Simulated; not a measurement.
# How long does CCSD(T) take for SiH4SO?

SiH4SO (SMILES [SiH3]OS) has 7 atoms, and is taken here as neutral and with spin multiplicity 1. A run at the CCSD(T)/def2-TZVPP level (171 basis functions) took 42 s, on 2 threads of an Arm Neoverse N1. Every run below took under a minute.

Neighbour distances: S–O 1.66 Å, Si–O 1.67 Å, S–H 1.35 Å, Si–H 1.48 to 1.49 Å. Single points, computed with an electronic-structure code. Settings: def2-TZVPP (171 functions). Hardware for each run: 2 threads of an Arm Neoverse N1.

| Method | Energy (hartree) | Correlation energy (hartree) | HOMO–LUMO gap (eV) | Wall time | Notes |
| --- | --- | --- | --- | --- | --- |
| PBE-D4 | −764.96453 | – | – | 2.5 s |  |
| r²SCAN-D4 | −765.27533 | – | – | 6.0 s |  |
| B3LYP-D4 | −765.42052 | – | – | 3.4 s |  |
| PBE0-D4 | −765.02542 | – | 5.97 | 3.6 s |  |
| ωB97M-V | −765.29587 | – | – | 12 s |  |
| CCSD(T) | −764.32035 | −0.60307 | – | 42 s | 11 frozen orbitals |

At the same numerical settings on the same kind of machine, r²SCAN-D4 took about 2.4 times as long as PBE-D4, ωB97M-V about 4.8 times and CCSD(T) about 17 times.

The CCSD(T) run was launched with `dft run in.yaml --threads 2 --pin off --events-out ev --progress --plain --max-ram 4352MiB`.

Times are wall-clock times, each measured once on a shared host, where other jobs can slow it. The times of the program are those of a development build of December 2026. Unless noted, its times include a search for a lower state from other starts. Results belong to these settings; their convergence is not shown here.
